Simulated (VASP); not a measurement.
# Pd3Cl at 2 levels of theory: results, times and hardware

The system is a slab of composition Pd3Cl. A run at the r²SCAN level (4 atoms, 12×12×1 k mesh) finished in 9.4 min in VASP, with 1 MPI rank on an AMD EPYC (Zen 5).

Cell: 4 atoms, edges of 2.788, 2.788 and 20.052 Å, angles of 90°, 90° and 120°. Single points with forces and stress, computed with VASP 6.6.1. Settings: a 12×12×1 k mesh; no spin polarisation.

| Method | Basis | Gap (eV) | Largest force (eV/Å) | Wall time | Hardware | Notes |
| --- | --- | --- | --- | --- | --- | --- |
| PBE | PAW (Cl, Pd), 520 eV | none | 0.301 | 2.5 min | 1 MPI rank, Intel Xeon 6975P-C (Granite Rapids) |  |
| r²SCAN | PAW (Cl, Pd), 440 eV | none | 0.368 | 9.4 min | 1 MPI rank, AMD EPYC (Zen 5) | also fields on a grid |

No cost ratio is given, since the runs differ in hardware and settings. The time of r²SCAN includes a first step with PBE, which took 2.1 min.

Each step of the r²SCAN run was launched with `mpirun -np 1 vasp_std > vasp.out`.

Each time is the wall time of a single run on a shared host, where other jobs can slow it. The results hold for the settings shown, and need not be converged.
